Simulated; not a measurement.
# The cost of calculations on C3H8O2Si

C3H8O2Si (SMILES OC1([SiH3])COC1) has 14 atoms, and is taken here as neutral and with spin multiplicity 1. A run at the CCSD(T)/def2-SVP level (128 basis functions) finished in 28 s, on 2 threads of an Arm Neoverse V2.

Neighbour distances include: Si–C 1.91 Å, C–O 1.41 to 1.43 Å, C–C 1.55 Å, Si–H 1.49 Å. Single points, computed with an electronic-structure code. Hardware for each run: 2 threads of an Arm Neoverse V2.

| Method | Basis | Energy (hartree) | Correlation energy (hartree) | Wall time | Notes |
| --- | --- | --- | --- | --- | --- |
| MP2 | def2-TZVPP (309 functions) | −558.07556 | −1.10177 | 11 s | 10 frozen orbitals |
| CCSD(T) | def2-SVP (128 functions) | −557.52333 | −0.96743 | 28 s | 10 frozen orbitals |

No cost ratio is given, since the runs differ in settings.

Another geometry was used too. Neighbour distances include: Si–C 1.91 Å, C–O 1.41 to 1.43 Å, C–C 1.54 Å, Si–H 1.46 Å. Single point, run with an electronic-structure code. Settings: def2-SVP (128 functions); no search from other starts. r²SCAN-D4 took 2.5 s on 2 threads of an Arm Neoverse V2. Result: energy −558.53645 hartree, HOMO–LUMO gap 6.30 eV.

The CCSD(T)/def2-SVP run was launched with `dft run input.yaml --threads 2 --pin off --max-ram 5220MiB --events-out events.jsonl --progress --plain --runs-dir runs`.

Times are wall-clock times, each measured once on a shared host, where other jobs can slow it. The times of the program are those of a development build of December 2026. Unless noted, its times include a search for a lower state from other starts. The results hold for the settings shown, and need not be converged.
